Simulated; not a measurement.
What r²SCAN and CCSD(T) cost for C5H5BOS

C5H5BOS (SMILES Bc1cscc1C=O) has 13 atoms, and is taken here as neutral and with spin multiplicity 1. A run at the CCSD(T)/def2-SVP level (141 basis functions) needed 94 s, on 2 threads of an AMD EPYC (Zen 3). Every run below took under five minutes.

Neighbour distances include: C–S 1.72 to 1.73 Å, C–O 1.22 Å, C–C 1.38 to 1.48 Å, B–C 1.54 Å. Single points, run with an electronic-structure code. Hardware for each run: 2 threads of an AMD EPYC (Zen 3).

Method   Basis                       Energy (hartree)  Correlation energy (hartree)  Wall time  Notes
MP2      def2-TZVPP (329 functions)  −690.69523        −1.28435                      41 s       12 frozen orbitals
CCSD(T)  def2-SVP (141 functions)    −690.07561        −1.13433                      94 s       12 frozen orbitals

No cost ratio is given, since the runs differ in settings.

Another geometry was used too. Neighbour distances include: C–S 1.71 Å, C–O 1.21 Å, C–C 1.37 to 1.46 Å, B–C 1.54 Å. Single point, run with an electronic-structure code. Settings: def2-SVP (141 functions); no search from other starts. r²SCAN-D4 took 6.9 s on 2 threads of an AMD EPYC (Zen 3). Result: energy −691.23494 hartree, HOMO–LUMO gap 3.17 eV.

The CCSD(T)/def2-SVP run was launched with:
    dft run input.yaml --threads 2 --pin off --max-ram 5220MiB --events-out events.jsonl --progress --plain --runs-dir runs

Each time is the wall time of a single run on a host shared with other jobs, which makes it rough. The times of the program are those of a development build of December 2026. Unless noted, its times include a search for a lower state from other starts. The results hold for the settings shown, and need not be converged.
